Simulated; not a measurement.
Be8 at 5 levels of theory: results, times and hardware

Be8 has 8 atoms, and is taken here with a charge of −1 and with spin multiplicity 2. A run at the PBE0/def2-TZVPD level (176 basis functions) took 14 s, on 4 threads of an Arm Neoverse V1, building on an earlier run.

Neighbour distances: Be–Be 2.03 to 2.34 Å. Single points, run with an electronic-structure code. Settings: def2-TZVPD (176 functions); unrestricted; no search from other starts; started from an earlier run. Each one ran with 4 threads of an Arm Neoverse V1.

Method     Energy (hartree)  Wall time  Notes
PBE        −117.60777        4.9 s      also forces
r²SCAN     −117.77136        20 s
CAM-B3LYP  −117.64268        15 s
PBE0       −117.63504        14 s
r²SCAN0    −117.75672        24 s

No ratio to PBE is drawn for the higher levels, since the runs differ in settings. ⟨S²⟩ of the unrestricted determinant reaches 1.30, against 0.75 for a pure spin state.

The PBE0 run was launched with:
    dft run in.yaml --threads 4 --pin off --events-out ev --progress --plain --max-ram 3916MiB

Times are wall-clock times, each measured once on a shared host, where other jobs can slow it. The program was a development build of December 2026, and later builds may differ in speed. The results hold for the settings shown, and need not be converged.
